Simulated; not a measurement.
# What PBE and CCSDT(Q) cost for PH4

PH4 has 5 atoms, and is taken here with a charge of −1 and with spin multiplicity 1. A run at the CCSDT(Q)/aug-cc-pVDZ level (63 basis functions) needed 30 s, on 1 thread of an Arm Neoverse V1. Every run below took under a minute.

Neighbour distances: P–H 1.45 to 1.51 Å. Single points, computed with an electronic-structure code. Hardware for each run: 1 thread of an Arm Neoverse V1.

| Method | Basis | Energy (hartree) | Correlation energy (hartree) | Wall time | Notes |
| --- | --- | --- | --- | --- | --- |
| PBE | aug-cc-pVDZ (63 functions) | −343.48731 | – | 9.5 s | unrestricted |
| r²SCAN | aug-cc-pVDZ (63 functions) | −343.62119 | – | 19 s | unrestricted; also forces |
| HF | aug-cc-pVDZ (63 functions) | −342.93047 | – | 2.9 s | unrestricted |
| B3LYP | aug-cc-pVDZ (63 functions) | −343.68070 | – | 8.0 s | unrestricted |
| HSE06 | aug-cc-pVDZ (63 functions) | −343.50929 | – | 11 s | unrestricted |
| r²SCAN0 | aug-cc-pVDZ (63 functions) | −343.61391 | – | 8.0 s | unrestricted |
| B2PLYP | aug-cc-pVDZ (63 functions) | −343.50551 | – | 5.5 s | 5 frozen orbitals; unrestricted |
| MP2 | 6-31G (21 functions) | −342.87749 | −0.07815 | 0.12 s | 5 frozen orbitals; unrestricted |
| RPA@PBE | aug-cc-pVDZ (63 functions) | −343.26704 | −0.35988 | 13 s | 5 frozen orbitals; unrestricted |
| CCSD(T) | 6-31G (21 functions) | −342.90328 | −0.10393 | 0.60 s | 5 frozen orbitals; unrestricted; also forces |
| CCSDT(Q) | aug-cc-pVDZ (63 functions) | −343.15079 | −0.22797 | 30 s | 5 frozen orbitals |

No ratio to PBE/aug-cc-pVDZ is drawn for the higher levels, because of different settings or searches for a lower state. The highest filled level lies above zero in at least one run, where the extra charge is then held only by the finite basis. ⟨S²⟩ of the unrestricted determinant reaches 0.95, against 0.00 for a pure spin state. MP2/6-31G gives 75 % of the correlation energy of CCSD(T)/6-31G.

The CCSDT(Q)/aug-cc-pVDZ run was launched with `dft run in.yaml --threads 1 --pin off --events-out ev --progress --plain --max-ram 2393MiB`.

Each time is the wall time of a single run on a shared host, where other jobs can slow it. The times of the program are those of a development build of December 2026. Unless noted, its times include a search for a lower state from other starts. The results hold for the settings shown, and need not be converged.
